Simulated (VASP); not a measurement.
# The cost of calculations on AmP

The system is a crystal of composition AmP. A run at the HSE06 level (2 atoms, 6×6×6 k mesh) finished in 2.4 h in VASP, on one NVIDIA H100 GPU and 1 MPI rank on an AMD EPYC 7R13 (Zen 3).

Cell: 2 atoms, space group Fm-3m, edges of 4.113 Å, angles of 60°, 24.60 Å³ per atom. Single points with populations, run with VASP 6.6.1. Settings: a 6×6×6 k mesh; spin-polarised.

| Method | Basis | Gap (eV) | Pressure (GPa) | Net moment (μB) | Wall time | Hardware | Notes |
| --- | --- | --- | --- | --- | --- | --- | --- |
| PBE+U | PAW (Am, P), 500 eV | none | 0.8 | 6.30 | 2.7 min | 1 MPI rank, Intel Xeon Platinum 8488C (Sapphire Rapids) | U = 4 eV on Am; symmetry off |
| HSE06 | PAW (Am, P), 450 eV | none | −2.0 | 6.00 | 2.4 h | 1 × NVIDIA H100 + 1 MPI rank, AMD EPYC 7R13 (Zen 3) |  |

No cost ratio is given, since the runs differ in hardware and settings. The time of HSE06 includes a first step with PBE, which took 87 s.

Each step of the HSE06 run was launched with `mpirun -np 1 vasp_std > vasp.out`.

Each time is the wall time of a single run on a shared host, where other jobs can slow it. Other jobs may have used the GPU too. Some runs may not have reached the lowest state. Results belong to these settings; their convergence is not shown here.
